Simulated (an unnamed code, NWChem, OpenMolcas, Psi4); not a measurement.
# SiN2H5: results and run times by method

SiN2H5 has 8 atoms, and is taken here with a charge of +1 and with spin multiplicity 1. A run at the CCSD(T)/def2-SVPD level (104 basis functions) needed 22 s in the unnamed code, on 1 thread of an Arm Neoverse V2.

Neighbour distances: Si–N 1.71 to 1.72 Å, Si–H 1.50 Å, N–H 1.00 to 1.01 Å. Single points, run with the unnamed code. Settings: def2-SVPD (104 functions). Each run used 1 thread of an Arm Neoverse V2.

| Method | Energy (hartree) | Correlation energy (hartree) | HOMO–LUMO gap (eV) | Wall time | Notes |
| --- | --- | --- | --- | --- | --- |
| PBE | −401.29820 | – | 2.07 | 5.7 s |  |
| revPBE | −401.49088 | – | 2.07 | 5.7 s |  |
| r²SCAN | −401.48923 | – | 2.42 | 9.6 s |  |
| HF | −400.33006 | – | 10.69 | 2.8 s |  |
| B3LYP | −401.60199 | – | 3.70 | 6.3 s |  |
| HSE06 | −401.31536 | – | 3.40 | 6.3 s |  |
| ωB97M-V | −401.50889 | – | 8.52 | 47 s |  |
| B2PLYP | −401.34627 | – | – | 9.0 s | 7 frozen orbitals |
| MP2 | −400.78602 | −0.45596 | – | 3.9 s | 7 frozen orbitals |
| RPA@PBE | −401.04703 | −0.75198 | – | 11 s | 7 frozen orbitals |
| CCSD(T) | −400.83390 | −0.50384 | – | 22 s | 7 frozen orbitals |

On like hardware and at like settings, B2PLYP took about 1.6 times as long as PBE, MP2 about 0.68 times and RPA@PBE about 2.0 times. A ratio under one can come from fewer iterations or a quieter host. No ratio to PBE is drawn for CCSD(T), since the runs differ in settings. MP2 gives 90 % of the correlation energy of CCSD(T).

The geometry is the same as above. Single points, run with Psi4 1.11. Settings: def2-SVPD (104 functions).

| Method | Energy (hartree) | Correlation energy (hartree) | HOMO–LUMO gap (eV) | Hardware | Notes |
| --- | --- | --- | --- | --- | --- |
| PBE | −401.29820 | – | 2.07 | 1 thread, Intel Xeon Platinum 8259CL (Cascade Lake) | also forces |
| r²SCAN | −401.48920 | – | 2.42 | 1 thread, Intel Xeon Platinum 8488C (Sapphire Rapids) | also forces |
| HF | −400.33006 | – | 10.69 | 1 thread, AMD EPYC 7R43 (Zen 3) |  |
| HSE06 | −401.35163 | – | 3.39 | 1 thread, Intel Xeon Platinum 8488C (Sapphire Rapids) | also forces |
| B2PLYP | −401.34625 | – | – | 1 thread, AMD EPYC 9R45 (Zen 5) | 7 frozen orbitals; density fitting for correlation |
| MP2 | −400.78602 | −0.45596 | – | 1 thread, AMD EPYC 7R43 (Zen 3) | 7 frozen orbitals |
| MP3 | −400.80890 | −0.47884 | – | 1 thread, Intel Xeon Platinum 8488C (Sapphire Rapids) | 7 frozen orbitals |
| CCSD | −400.81675 | −0.48669 | – | 1 thread, Intel Xeon 6975P-C (Granite Rapids) | 7 frozen orbitals |

No ratio to PBE is drawn for the higher levels, since the runs differ in hardware and settings. MP2 gives 94 % of the correlation energy of CCSD.

The geometry is the same as above. Single points, computed with OpenMolcas 26.06. Settings: def2-SVPD (104 functions). Each run used 1 thread of an AMD EPYC 7R43 (Zen 3).

| Method | Energy (hartree) | Correlation energy (hartree) | HOMO–LUMO gap (eV) | Notes |
| --- | --- | --- | --- | --- |
| PBE | −401.29820 | – | 2.07 |  |
| r²SCAN | −401.48922 | – | 2.42 |  |
| HF | −400.33006 | – | 10.69 |  |
| PBE0 | −401.32723 | – | 4.18 |  |
| B2PLYP | −401.34627 | – | – | 7 frozen orbitals |
| MP2 | −400.78602 | −0.45596 | – | 7 frozen orbitals |
| CCSD(T) | −400.83390 | −0.50384 | – | 7 frozen orbitals; Cholesky decomposition |

The geometry is the same as above. Single points, run with NWChem 7.3.0. Settings: def2-SVPD (104 functions). Each one ran with 1 thread of an AMD EPYC 9R45 (Zen 5).

| Method | Energy (hartree) | Correlation energy (hartree) | HOMO–LUMO gap (eV) | Notes |
| --- | --- | --- | --- | --- |
| HF | −400.33006 | – | – |  |
| PBE0 | −401.32723 | – | 4.18 |  |
| MP2 | −400.78602 | −0.45596 | – | 7 frozen orbitals |
| CCSD(T) | −400.83390 | −0.50384 | – | 7 frozen orbitals |

No ratio to HF is drawn for PBE0, MP2 or CCSD(T), since the runs differ in settings. MP2 gives 90 % of the correlation energy of CCSD(T).

The CCSD(T) (unnamed code) run was launched with `dft run in.yaml --threads 1 --pin off --max-ram 3480MiB --events-out events.jsonl --progress --plain --runs-dir runs`.

Times are wall-clock times, each measured once on a host shared with other jobs, which makes it rough. The unnamed code was a development build of December 2026, and later builds may differ in speed. Unless noted, its times include a search for a lower state from other starts. The results hold for the settings shown, and need not be converged.
